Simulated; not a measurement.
Timings for Si2N: PBE, CCSDT(Q) and more

Si2N has 3 atoms, and is taken here with a charge of +1 and with spin multiplicity 3, which need not be its ground state. A run at the CCSDT(Q)/cc-pVTZ level (98 basis functions) took 72 s, on one NVIDIA H100 GPU and 2 threads of an AMD EPYC 7R13 (Zen 3). Every run below took under five minutes.

Neighbour distances: Si–Si 2.24 Å, Si–N 1.66 Å. Single points, computed with an electronic-structure code.

Method    Basis                   Energy (hartree)  Correlation energy (hartree)  Wall time  Hardware                                            Notes
PBE       cc-pVTZ (98 functions)  −632.91597        –                             13 s       1 × NVIDIA H100 + 2 threads, AMD EPYC 7R13 (Zen 3)  unrestricted
r²SCAN    cc-pVTZ (98 functions)  −633.18157        –                             23 s       1 × NVIDIA H100 + 2 threads, AMD EPYC 7R13 (Zen 3)  unrestricted
HF        cc-pVTZ (98 functions)  −631.91458        –                             22 s       1 thread, AMD EPYC 7R13 (Zen 3)                     unrestricted
B3LYP     cc-pVTZ (98 functions)  −633.30053        –                             8.5 s      1 × NVIDIA H100 + 2 threads, AMD EPYC 7R13 (Zen 3)  unrestricted
PBE0      cc-pVTZ (98 functions)  −632.95369        –                             17 s       1 × NVIDIA H100 + 2 threads, AMD EPYC 7R13 (Zen 3)  unrestricted
ωB97M-V   cc-pVTZ (98 functions)  −633.21056        –                             20 s       1 × NVIDIA H100 + 2 threads, AMD EPYC 7R13 (Zen 3)  unrestricted
B2PLYP    cc-pVTZ (98 functions)  −632.98068        –                             16 s       1 × NVIDIA H100 + 2 threads, AMD EPYC 7R13 (Zen 3)  11 frozen orbitals; unrestricted
MP2       STO-3G (23 functions)   −624.71427        −0.14145                      0.54 s     1 thread, Arm Neoverse N1                           no frozen orbitals; restricted open-shell; no search from other starts; also forces
RPA@PBE   cc-pVTZ (98 functions)  −632.44830        −0.60650                      17 s       1 × NVIDIA H100 + 2 threads, AMD EPYC 7R13 (Zen 3)  11 frozen orbitals; unrestricted
CCSD(T)   cc-pVTZ (98 functions)  −632.26396        −0.34936                      22 s       1 × NVIDIA H100 + 2 threads, AMD EPYC 7R13 (Zen 3)  11 frozen orbitals; unrestricted
CCSDT(Q)  cc-pVTZ (98 functions)  −632.27658        −0.40094                      72 s       1 × NVIDIA H100 + 2 threads, AMD EPYC 7R13 (Zen 3)  11 frozen orbitals; restricted open-shell

No ratio to PBE/cc-pVTZ is drawn for the higher levels, because of different hardware or settings or searches for a lower state. ⟨S²⟩ of the unrestricted determinant reaches 2.80, against 2.00 for a pure spin state. The T1 diagnostic reaches 0.078, so coupled cluster is less dependable here than usual.

The CCSDT(Q)/cc-pVTZ run was launched with:
    dft run in.yaml --threads 2 --pin off --events-out ev --progress --plain --max-ram 24576MiB --backend cuda --devices 0, --max-vram 18GiB

Each time is the wall time of a single run on a shared host, where other jobs can slow it. Other jobs may have used the GPU too. The times of the program are those of a development build of December 2026. Unless noted, its times include a search for a lower state from other starts. The results hold for the settings shown, and need not be converged.
